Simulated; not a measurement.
# SnBi2Te4: results and run times by method

The system is a crystal of composition SnBi2Te4. A run at the HSE06 level (7 atoms, 4×4×4 k mesh) needed 6.8 min, on 4 threads of an Arm Neoverse V1. Every run below took under ten minutes.

Cell: 7 atoms, space group R-3m, edges of 14.398 Å, angles of 17.6°, 34.12 Å³ per atom. Single points with forces, stress and bands on a path, run with an electronic-structure code. Settings: no spin polarisation. Hardware for each run: 4 threads of an Arm Neoverse V1.
- PBE (plane waves to 420 eV with PAW; 6×6×6 mesh; also fields on a grid): 17 s; gap 0.51 eV, pressure 1.6 GPa, largest force 0.164 eV/Å
- r²SCAN (plane waves to 500 eV with PAW; 6×6×6 mesh): 20 s; gap 0.75 eV, pressure 0.9 GPa, largest force 0.022 eV/Å
- HSE06 (plane waves to 420 eV with PAW; 4×4×4 mesh): 6.8 min; gap 0.88 eV, pressure 0.1 GPa, largest force 0.250 eV/Å
- PBE0 (plane waves to 420 eV with PAW; 4×4×4 mesh): 6.6 min; gap 1.41 eV, pressure 0.1 GPa, largest force 0.284 eV/Å

No ratio to PBE is drawn for r²SCAN, HSE06 or PBE0, since the runs differ in settings.

Starting cell: 7 atoms, space group R-3m, edges of 14.016 Å, angles of 18.1°, 33.07 Å³ per atom. Relaxation of cell and atoms, run with an electronic-structure code. Settings: plane waves to 500 eV with PAW; a 6×6×6 k mesh; no spin polarisation. r²SCAN+rVV10 took 4.3 min on 4 threads of an AMD EPYC (Zen 3). Result: relaxed volume 34.12 Å³/atom, gap 0.73 eV.

The HSE06 run was launched with `dft run input.yaml --threads 4 --pin off --max-ram 5529MiB --backend cpu --events-out ev --progress --plain --runs-dir out`.

Each time is the wall time of a single run on a shared host, where other jobs can slow it. The program was a development build of December 2026, and later builds may differ in speed. Gaps are read on the k mesh, which can miss the band edges. Results belong to these settings; their convergence is not shown here.
